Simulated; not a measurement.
# Pd3In at 3 levels of theory: results, times and hardware

The system is a crystal of composition Pd3In. A run at the r²SCAN level (4 atoms, 12×12×12 k mesh) took 72 s, on 1 thread of an Arm Neoverse V2. Every run below took under ten minutes.

Cell: 4 atoms, space group I4/mmm, edges of 4.761 Å, angles of 128.6°, 128.6° and 75.7°, 16.05 Å³ per atom. Single points with forces and stress, run with an electronic-structure code. Settings: no spin polarisation.

| Method | Basis | k mesh | Gap (eV) | Pressure (GPa) | Wall time | Hardware | Notes |
| --- | --- | --- | --- | --- | --- | --- | --- |
| PBE | PAW, 420 eV | 9×9×9 | none | 4.0 | 3.8 s | 2 threads, Arm Neoverse V2 |  |
| PBEsol | PAW, 420 eV | 12×12×12 | none | −4.1 | 6.8 s | 4 threads, Arm Neoverse V1 |  |
| r²SCAN | PAW, 500 eV | 12×12×12 | none | −0.6 | 72 s | 1 thread, Arm Neoverse V2 | also Bader charges and fields on a grid |

No ratio to PBE is drawn for r²SCAN, since the runs differ in hardware and settings.

Starting cell: 4 atoms, space group I4/mmm, edges of 4.788 Å, angles of 128.5°, 128.5° and 75.8°, 16.34 Å³ per atom. Relaxation of cell and atoms, run with an electronic-structure code. Settings: plane waves to 500 eV with PAW; a 14×14×14 k mesh; no spin polarisation. r²SCAN took 5.7 min on 1 thread of an AMD EPYC 7R32 (Zen 2). Result: relaxed volume 15.99 Å³/atom, no gap.

The r²SCAN (single point) run was launched with `dft run input.yaml --threads 1 --pin off --max-ram 2560MiB --backend cpu --events-out ev --progress --plain --runs-dir out`.

Each time is the wall time of a single run on a host shared with other jobs, which makes it rough. The program was a development build of December 2026, and later builds may differ in speed. The results hold for the settings shown, and need not be converged.
